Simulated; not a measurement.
# SnI2: results and run times by method

The system is a crystal of composition SnI2. A run at the HSE06 level (9 atoms, 5×3×2 k mesh) finished in 40 s, on 8 threads of an AMD EPYC 9R45 (Zen 5).

Cell: 9 atoms, space group C2/m, edges of 4.424, 7.430 and 10.813 Å, angles of 92.4°, 90° and 107.3°, 37.66 Å³ per atom. Single points with populations and field gradients, computed with an electronic-structure code. Settings: no spin polarisation.

| Method | Basis | k mesh | Gap (eV) | Wall time | Hardware | Notes |
| --- | --- | --- | --- | --- | --- | --- |
| PBE | PAW, 420 eV | 7×4×3 | 1.60 | 16 s | 4 threads, Intel Xeon Platinum 8488C (Sapphire Rapids) |  |
| r²SCAN | PAW, 500 eV | 7×4×3 | 1.88 | 27 s | 4 threads, Intel Xeon Platinum 8488C (Sapphire Rapids) | also fields on a grid |
| HSE06 | PAW, 420 eV | 5×3×2 | 2.37 | 40 s | 8 threads, AMD EPYC 9R45 (Zen 5) |  |

No ratio to PBE is drawn for r²SCAN or HSE06, since the runs differ in hardware or settings.

Starting cell: 9 atoms, edges of 4.491, 7.614 and 11.102 Å, angles of 91.7°, 90.2° and 107.1°, 40.29 Å³ per atom. Relaxations of cell and atoms, computed with an electronic-structure code. Settings: a 6×4×4 k mesh; no spin polarisation. Each run used 1 thread of an Arm Neoverse V2.

| Method | Basis | Relaxed volume (Å³/atom) | Gap (eV) | Wall time |
| --- | --- | --- | --- | --- |
| PBE-D3(BJ) | PAW, 420 eV | 37.66 | 1.54 | 11 min |
| r²SCAN | PAW, 500 eV | 40.37 | 1.99 | 11 min |

No ratio is drawn from the two times, since the runs differ in settings.

The HSE06 run was launched with `dft run input.yaml --threads 8 --pin off --max-ram 32768MiB --backend cpu --events-out ev --progress --plain --runs-dir out`.

Times are wall-clock times, each measured once on a host shared with other jobs, which makes it rough. The program was a development build of December 2026, and later builds may differ in speed. Gaps are read on the k mesh, which can miss the band edges. The results hold for the settings shown, and need not be converged.
